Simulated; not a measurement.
# What PBE and HSE06 cost for Si48C47F

The system is a supercell of composition Si48C47F. A run at the HSE06 level (96 atoms, 1×1×1 shifted k mesh) finished in 3.3 min, on 8 threads of an Intel Xeon 6975P-C (Granite Rapids), building on an earlier run. Every run below took under five minutes.

Cell: 96 atoms, edges of 10.718, 10.718 and 10.129 Å, angles of 90°, 90° and 120°, 10.50 Å³ per atom. Single points with forces, run with an electronic-structure code. Settings: spin-polarised; total moment held. Each one ran with 8 threads of an Intel Xeon 6975P-C (Granite Rapids).

| Method | Basis | k mesh | Gap (eV) | Largest force (eV/Å) | Net moment (μB) | Wall time | Notes |
| --- | --- | --- | --- | --- | --- | --- | --- |
| PBE | PAW (an earlier set), 420 eV | 2×2×2 shifted | 0.07 | 0.100 | 1.00 | 44 s | started from an earlier run; also populations, field gradients and analysis of states |
| r²SCAN | PAW (an earlier set), 500 eV | 1×1×1 shifted | 0.34 | 0.301 | 1.00 | 24 s |  |
| HSE06 | PAW (an earlier set), 420 eV | 1×1×1 shifted | 0.56 | 0.279 | 1.00 | 3.3 min | started from an earlier run; also populations, field gradients and analysis of states |

No ratio to PBE is drawn for r²SCAN or HSE06, since the runs differ in settings. At one k point in this cell, the results of HSE06 may be off.

The HSE06 run was launched with `dft run input.yaml --threads 8 --pin off --max-ram 19783MiB --backend cpu --events-out ev --progress --plain --runs-dir out`.

Times are wall-clock times, each measured once on a host shared with other jobs, which makes it rough. The program was a development build of December 2026, and later builds may differ in speed. With spin, its times can include a search for a lower state. Gaps lie between the cell's highest filled and lowest empty level on the k mesh. Results belong to these settings; their convergence is not shown here.
